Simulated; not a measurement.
Sr3Te2 at 7 levels of theory: results, times and hardware

Sr3Te2 has 5 atoms, and is taken here as neutral and with spin multiplicity 5, which need not be its ground state. A run at the CCSD(T)/def2-SVP level (121 basis functions) finished in 52 s, on 4 threads of an Arm Neoverse V2, building on an earlier run. Every run below took under a minute.

Neighbour distances: Sr–Te 3.26 Å, Sr–Sr 4.71 to 4.73 Å. Single points, computed with an electronic-structure code. Settings: unrestricted; no search from other starts; core potential; started from an earlier run. Each one ran with 4 threads of an Arm Neoverse V2.

Method      Basis                      Energy (hartree)  Correlation energy (hartree)  Wall time  Notes
PBE-D4      def2-TZVP (199 functions)  −628.33062        –                             6.5 s
r²SCAN-D4   def2-TZVP (199 functions)  −628.59544        –                             20 s
HF          def2-TZVP (199 functions)  −625.28848        –                             14 s
PBE0-D4     def2-TZVP (199 functions)  −628.35308        –                             12 s
r²SCANh-D4  def2-TZVP (199 functions)  −628.55181        –                             23 s
MP2         def2-TZVP (199 functions)  −626.67864        −1.39012                      8.0 s      8 frozen orbitals
CCSD(T)     def2-SVP (121 functions)   −625.74035        −0.49395                      52 s       8 frozen orbitals

No ratio to PBE-D4/def2-TZVP is drawn for the higher levels, because of different settings or a start from an earlier run.

The CCSD(T)/def2-SVP run was launched with:
    dft run in.yaml --threads 4 --pin off --events-out ev --progress --plain --max-ram 4787MiB

Each time is the wall time of a single run on a host shared with other jobs, which makes it rough. The times of the program are those of a development build of December 2026. Results belong to these settings; their convergence is not shown here.
